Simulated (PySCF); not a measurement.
# C5H8N: results and run times by method

C5H8N (SMILES C#CC[N-]CC) has 14 atoms, and is taken here with a charge of −1 and with spin multiplicity 1. An NMR calculation at the PBE0/pcSseg-1 level (142 basis functions) took 22 s in PySCF, on 1 thread of an Arm Neoverse N1. Every run below took under a minute.

Neighbour distances: C–N 1.41 to 1.42 Å, C–C 1.24 to 1.56 Å, C–H 1.08 to 1.16 Å. NMR calculation, computed with PySCF 2.14.0 (with in-house routines). Settings: pcSseg-1 (142 functions); density fitting. PBE0 took 22 s on 1 thread of an Arm Neoverse N1. Result: mean C shielding 116.3 ppm, mean H shielding 28.68 ppm, HOMO–LUMO gap 4.66 eV.

The geometry is the same as above. Single point, computed with PySCF 2.14.0 (with in-house routines). Settings: ma-def2-SVP (148 functions); density fitting; continuum solvent, dichloromethane. ωB97X-D3(BJ) took 16 s on 1 thread of an Arm Neoverse N1. Result: energy −250.01623 hartree, HOMO–LUMO gap 8.17 eV.

Times are wall-clock times, each measured once on a host shared with other jobs, which makes it rough. The results hold for the settings shown, and need not be converged.
